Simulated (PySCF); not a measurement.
# C6H12P at 3 levels of theory: results, times and hardware

C6H12P (SMILES CC1=C[PH+]1C(C)C) has 19 atoms, and is taken here with a charge of +1 and with spin multiplicity 1. An NMR calculation at the PBE0/pcSseg-1 level (186 basis functions) took 29 s in PySCF, on 1 thread of an Arm Neoverse V1.

Neighbour distances: C–P 1.78 to 1.86 Å, C–C 1.33 to 1.53 Å, P–H 1.39 Å, C–H 1.07 to 1.10 Å. NMR calculations, computed with PySCF 2.14.0 (with in-house routines). Settings: density fitting. Each one ran with 1 thread of an Arm Neoverse V1.
- CAM-B3LYP (pcSseg-1, 186 functions; continuum solvent, acetone; also field gradients): 40 s; mean C shielding 124.5 ppm, mean H shielding 28.94 ppm, HOMO–LUMO gap 10.26 eV
- PBE0 (pcSseg-1, 186 functions; also field gradients): 29 s; mean C shielding 127.0 ppm, mean H shielding 28.80 ppm, HOMO–LUMO gap 7.70 eV
- WP04 (pcSseg-0, 91 functions): 9.5 s; mean C shielding 122.6 ppm, mean H shielding 30.56 ppm, HOMO–LUMO gap 6.78 eV

No ratio to CAM-B3LYP/pcSseg-1 is drawn for PBE0/pcSseg-1 or WP04/pcSseg-0, since the runs differ in settings.

Each time is the wall time of a single run on a host shared with other jobs, which makes it rough. Results belong to these settings; their convergence is not shown here.
